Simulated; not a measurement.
# How long does CCSD(T) take for C2H11NSi2?

C2H11NSi2 (SMILES C[Si](C)(N)[SiH3]) has 16 atoms, and is taken here as neutral and with spin multiplicity 1. A run at the CCSD(T)/def2-SVP level (133 basis functions) finished in 8.4 s, on 2 threads of an Intel Xeon 6975P-C (Granite Rapids). Every run below took under ten seconds.

Neighbour distances include: Si–Si 2.37 Å, Si–N 1.75 Å, Si–C 1.88 Å, Si–H 1.50 Å. Single points, computed with an electronic-structure code. Each one ran with 2 threads of an Intel Xeon 6975P-C (Granite Rapids).

| Method | Basis | Energy (hartree) | Correlation energy (hartree) | Wall time | Notes |
| --- | --- | --- | --- | --- | --- |
| MP2 | def2-TZVPP (331 functions) | −715.40914 | −0.82994 | 8.4 s | 13 frozen orbitals |
| CCSD(T) | def2-SVP (133 functions) | −714.97951 | −0.76514 | 8.4 s | 13 frozen orbitals |

No ratio is drawn from the two times, since the runs differ in settings.

Another geometry was used too. Neighbour distances include: Si–Si 2.33 Å, Si–N 1.74 Å, Si–C 1.91 Å, Si–H 1.47 Å. Single point, run with an electronic-structure code. Settings: def2-SVP (133 functions); no search from other starts. r²SCAN-D4 took 1.4 s on 2 threads of an Intel Xeon 6975P-C (Granite Rapids). Result: energy −716.18837 hartree, HOMO–LUMO gap 5.75 eV.

The CCSD(T)/def2-SVP run was launched with `dft run input.yaml --threads 2 --pin off --max-ram 5220MiB --events-out events.jsonl --progress --plain --runs-dir runs`.

Times are wall-clock times, each measured once on a shared host, where other jobs can slow it. The program was a development build of December 2026, and later builds may differ in speed. Unless noted, its times include a search for a lower state from other starts. The results hold for the settings shown, and need not be converged.
